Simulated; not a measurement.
# The cost of calculations on C5H9BClF

C5H9BClF (SMILES C=C(C)CCB(F)Cl) has 17 atoms, and is taken here as neutral and with spin multiplicity 1. A run at the CCSD(T)/def2-SVP level (161 basis functions) needed 86 s, on 2 threads of an Intel Xeon at 2.7 GHz. Every run below took under five minutes.

Neighbour distances include: B–Cl 1.77 Å, B–F 1.33 Å, C–C 1.34 to 1.54 Å, B–C 1.56 Å. Single points, computed with an electronic-structure code. Hardware for each run: 2 threads of an Intel Xeon at 2.7 GHz.

| Method | Basis | Energy (hartree) | Correlation energy (hartree) | Wall time | Notes |
| --- | --- | --- | --- | --- | --- |
| MP2 | def2-TZVPP (385 functions) | −779.81472 | −1.37850 | 34 s | 12 frozen orbitals |
| CCSD(T) | def2-SVP (161 functions) | −779.12492 | −1.20583 | 86 s | 12 frozen orbitals |

No ratio is drawn from the two times, since the runs differ in settings.

Another geometry was used too. Neighbour distances include: B–Cl 1.72 Å, B–F 1.33 Å, C–C 1.32 to 1.55 Å, B–C 1.58 Å. Single point, run with an electronic-structure code. Settings: def2-SVP (161 functions); no search from other starts. r²SCAN-D4 took 3.6 s on 2 threads of an Intel Xeon at 2.7 GHz. Result: energy −780.34683 hartree.

The CCSD(T)/def2-SVP run was launched with `dft run input.yaml --threads 2 --pin off --max-ram 5220MiB --events-out events.jsonl --progress --plain --runs-dir runs`.

Times are wall-clock times, each measured once on a shared host, where other jobs can slow it. The program was a development build of December 2026, and later builds may differ in speed. Unless noted, its times include a search for a lower state from other starts. The results hold for the settings shown, and need not be converged.
